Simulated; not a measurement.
# The cost of calculations on CHClGa

CHClGa has 4 atoms, and is taken here as neutral and with spin multiplicity 4, which need not be its ground state. A run at the CCSDT(Q)/cc-pVDZ level (64 basis functions) took 61 s, on 1 thread of an Arm Neoverse V2. Every run below took under five minutes.

Neighbour distances: Ga–Cl 2.18 Å, Ga–C 1.94 Å, C–H 1.09 Å. Single points, computed with an electronic-structure code. Each one ran with 1 thread of an Arm Neoverse V2.

| Method | Basis | Energy (hartree) | Correlation energy (hartree) | Wall time | Notes |
| --- | --- | --- | --- | --- | --- |
| PBE | cc-pVDZ (64 functions) | −2423.09005 | – | 2.1 s | unrestricted |
| r²SCAN | cc-pVDZ (64 functions) | −2423.56823 | – | 5.5 s | unrestricted |
| HF | cc-pVDZ (64 functions) | −2421.12697 | – | 1.4 s | unrestricted |
| B3LYP | cc-pVDZ (64 functions) | −2423.68919 | – | 2.8 s | unrestricted |
| PBE0 | cc-pVDZ (64 functions) | −2423.17701 | – | 3.0 s | unrestricted |
| ωB97M-V | cc-pVDZ (64 functions) | −2423.48120 | – | 13 s | unrestricted |
| B2PLYP | cc-pVDZ (64 functions) | −2423.02082 | – | 3.6 s | 20 frozen orbitals; unrestricted |
| MP2 | def2-SVP (69 functions) | −2420.98126 | −0.25228 | 1.9 s | 20 frozen orbitals; unrestricted |
| RPA@PBE | cc-pVDZ (64 functions) | −2421.54869 | −0.46282 | 3.0 s | 20 frozen orbitals; unrestricted |
| SC-NEVPT2(3,7) | 6-31G (53 functions) | −2420.89198 | – | 6.0 s | frozen core; restricted open-shell |
| CCSD(T) | cc-pVDZ (64 functions) | −2421.42301 | −0.29604 | 2.5 s | 20 frozen orbitals; unrestricted |
| CCSDT(Q) | cc-pVDZ (64 functions) | −2421.42476 | −0.29778 | 61 s | 20 frozen orbitals; unrestricted |

No ratio to PBE/cc-pVDZ is drawn for the higher levels, because of different settings or searches for a lower state. CCSDT(Q)/cc-pVDZ lies 1.75 millihartree below CCSD(T)/cc-pVDZ.

The CCSDT(Q)/cc-pVDZ run was launched with `dft run in.yaml --threads 1 --pin off --events-out ev --progress --plain --max-ram 2393MiB`.

Times are wall-clock times, each measured once on a shared host, where other jobs can slow it. The times of the program are those of a development build of December 2026. Unless noted, its times include a search for a lower state from other starts. The results hold for the settings shown, and need not be converged.
